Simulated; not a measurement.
# C5H7NO: results and run times by method

C5H7NO (SMILES NC1C=CC(O)=C1) has 14 atoms, and is taken here as neutral and with spin multiplicity 1. A run at the r²SCAN-D4/def2-SVP level (133 basis functions) took 5.7 s, on 2 threads of an Intel Xeon at 2.5 GHz (Skylake/Cascade Lake).

Neighbour distances include: C–O 1.35 Å, C–N 1.45 Å, C–C 1.33 to 1.51 Å, O–H 0.96 Å. Single points, computed with an electronic-structure code. Each run used 2 threads of an Intel Xeon at 2.5 GHz (Skylake/Cascade Lake).

| Method | Basis | Energy (hartree) | HOMO–LUMO gap (eV) | Wall time | Notes |
| --- | --- | --- | --- | --- | --- |
| r²SCAN-D4 | def2-SVP (133 functions) | −324.24178 | 3.80 | 5.7 s | no search from other starts |
| HF | STO-3G (42 functions) | −318.59877 | – | 0.79 s |  |

No cost ratio is given, since the runs differ in settings.

The r²SCAN-D4/def2-SVP run was launched with `dft run input.yaml --threads 2 --pin off --max-ram 5220MiB --events-out events.jsonl --progress --plain --runs-dir runs`.

Each time is the wall time of a single run on a shared host, where other jobs can slow it. The program was a development build of December 2026, and later builds may differ in speed. Unless noted, its times include a search for a lower state from other starts. Results belong to these settings; their convergence is not shown here.
